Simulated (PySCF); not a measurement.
# Timings for C5H6F3NO: PBE0, HSE06 and more

C5H6F3NO (SMILES FCC=CN=COC(F)F) has 16 atoms, and is taken here as neutral and with spin multiplicity 1. An NMR calculation at the HSE06/pcSseg-1 level (200 basis functions) took 36 s in PySCF, on 1 thread of an AMD EPYC 9R45 (Zen 5). Every run below took under a minute.

Neighbour distances include: C–F 1.34 to 1.37 Å, C–O 1.35 to 1.37 Å, C–N 1.26 to 1.38 Å, C–C 1.33 to 1.49 Å. NMR calculations, run with PySCF 2.14.0 (with in-house routines). Settings: density fitting. Hardware for each run: 1 thread of an AMD EPYC 9R45 (Zen 5).

| Method | Basis | Mean C shielding (ppm) | Mean H shielding (ppm) | HOMO–LUMO gap (eV) | Wall time | Notes |
| --- | --- | --- | --- | --- | --- | --- |
| HSE06 | pcSseg-1 (200 functions) | 59.1 | 25.10 | 5.21 | 36 s | also fields on a grid |
| PBE0 | pcSseg-1 (200 functions) | 60.0 | 25.10 | 5.98 | 22 s | also field gradients and fields on a grid |
| mPW1PW91 | ANO-RCC-VDZP (170 functions) | 66.2 | 25.26 | 6.01 | 23 s |  |

No ratio to HSE06/pcSseg-1 is drawn for PBE0/pcSseg-1 or mPW1PW91/ANO-RCC-VDZP, since the runs differ in settings.

Each time is the wall time of a single run on a shared host, where other jobs can slow it. Results belong to these settings; their convergence is not shown here.
